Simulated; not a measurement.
# What PBE and CCSDT(Q) cost for CH4Ga

CH4Ga has 6 atoms, and is taken here with a charge of +1 and with spin multiplicity 3, which need not be its ground state. A run at the CCSDT(Q)/cc-pVDZ level (61 basis functions) needed 51 s, on 1 thread of an Arm Neoverse V1.

Neighbour distances: Ga–C 1.94 Å, Ga–H 1.57 Å, C–H 1.09 Å. Single points, computed with an electronic-structure code. Settings: cc-pVDZ (61 functions). Hardware for each run: 1 thread of an Arm Neoverse V1.

| Method | Energy (hartree) | Correlation energy (hartree) | Wall time | Notes |
| --- | --- | --- | --- | --- |
| PBE | −1964.49953 | – | 11 s | unrestricted |
| B97M-V | −1964.47950 | – | 37 s | unrestricted |
| r²SCAN | −1964.81714 | – | 24 s | unrestricted; also forces |
| HF | −1962.98165 | – | 2.3 s | unrestricted |
| B3LYP | −1964.90450 | – | 13 s | unrestricted |
| HSE06 | −1964.54187 | – | 14 s | unrestricted |
| PBE0 | −1964.54494 | – | 14 s | unrestricted; also forces |
| B2PLYP | −1964.37726 | – | 16 s | 15 frozen orbitals; unrestricted |
| MP2 | −1963.13592 | −0.18357 | 0.66 s | 15 frozen orbitals; restricted open-shell; no search from other starts |
| MRCISD+Q(10,10) | −1963.18008 | – | 23 s | frozen core; restricted open-shell |
| CCSD(T) | −1963.18061 | −0.19896 | 11 s | 15 frozen orbitals; unrestricted; also forces |
| CCSDT(Q) | −1963.18201 | −0.20035 | 51 s | 15 frozen orbitals; unrestricted |

No ratio to PBE is drawn for the higher levels, because of different settings or searches for a lower state. CCSDT(Q) lies 1.40 millihartree below CCSD(T).

The CCSDT(Q) run was launched with `dft run in.yaml --threads 1 --pin off --events-out ev --progress --plain --max-ram 2393MiB`.

Times are wall-clock times, each measured once on a host shared with other jobs, which makes it rough. The program was a development build of December 2026, and later builds may differ in speed. Unless noted, its times include a search for a lower state from other starts. Results belong to these settings; their convergence is not shown here.
